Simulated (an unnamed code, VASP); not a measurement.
How long does r²SCAN take for Mn3PbO?

The system is a crystal of composition Mn3PbO. A run at the r²SCAN level (5 atoms, 4×4×4 k mesh) took 36 s in the unnamed code, on 1 thread of an Arm Neoverse V1.

Cell: 5 atoms, space group Pm-3m, edges of 4.444 Å, angles of 90°, 17.55 Å³ per atom. Single point with forces, stress and populations, computed with the unnamed code. Settings: plane waves to 500 eV with PAW; a 4×4×4 k mesh; spin-polarised. r²SCAN took 36 s on 1 thread of an Arm Neoverse V1. Result: no gap, pressure −4.2 GPa, net moment 13.83 μB.

Another cell: 5 atoms, space group Pm-3m, edges of 4.383 Å, angles of 90°, 16.84 Å³ per atom. Single point with populations, computed with VASP 6.6.1. Settings: plane waves to 600 eV with PAW (Mn_pv, O, Pb_d); a 4×4×4 k mesh; spin-polarised; PBEsol. Result: no gap, pressure −8.4 GPa, net moment 12.55 μB.

The r²SCAN run was launched with:
    dft run input.yaml --threads 1 --pin off --max-ram 2560MiB --backend cpu --events-out ev --progress --plain --runs-dir out

Each time is the wall time of a single run on a shared host, where other jobs can slow it. The times of the unnamed code are those of a development build of December 2026. Some runs may not have reached the lowest state. Results belong to these settings; their convergence is not shown here.
